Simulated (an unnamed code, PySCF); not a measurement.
# C4H6Na: results and run times by method

C4H6Na has 11 atoms, and is taken here with a charge of +1 and with spin multiplicity 1.

Neighbour distances: Na–C 2.61 to 2.62 Å, C–C 1.22 to 1.46 Å, C–H 1.10 Å. Single points, computed with PySCF 2.14.0 (with in-house routines). Settings: def2-TZVP (192 functions); density fitting. Each one ran with 1 thread of an Arm Neoverse V1.

| Method | Energy (hartree) | HOMO–LUMO gap (eV) | Wall time |
| --- | --- | --- | --- |
| LDA | −315.83025 | 4.66 | 12 s |
| M06-L | −318.13148 | 4.93 | 25 s |
| PBE0-D3(BJ) | −317.85619 | 6.32 | 6.5 s |

With matching settings and hardware, PBE0-D3(BJ) took about 0.55 times as long as LDA. A ratio under one can come from fewer iterations or a quieter host. No ratio to LDA is drawn for M06-L, since the runs differ in settings.

Another geometry was used too. Neighbour distances: Na–C 2.62 Å, C–C 1.22 to 1.46 Å, C–H 1.10 Å. Single points, run with the unnamed code. Hardware for each run: 2 threads of an Intel Xeon at 2.5 GHz (Skylake/Cascade Lake).

| Method | Basis | Energy (hartree) | Correlation energy (hartree) | Notes |
| --- | --- | --- | --- | --- |
| MP2 | def2-TZVPP (240 functions) | −317.48210 | −0.81567 | 5 frozen orbitals |
| CCSD(T) | def2-SVP (101 functions) | −317.03998 | −0.60235 | 5 frozen orbitals |

The CCSD(T)/def2-SVP run was launched with `dft run input.yaml --threads 2 --pin off --max-ram 4350MiB --events-out events.jsonl --progress --plain --runs-dir runs`.

Each time is the wall time of a single run on a shared host, where other jobs can slow it. The results hold for the settings shown, and need not be converged.
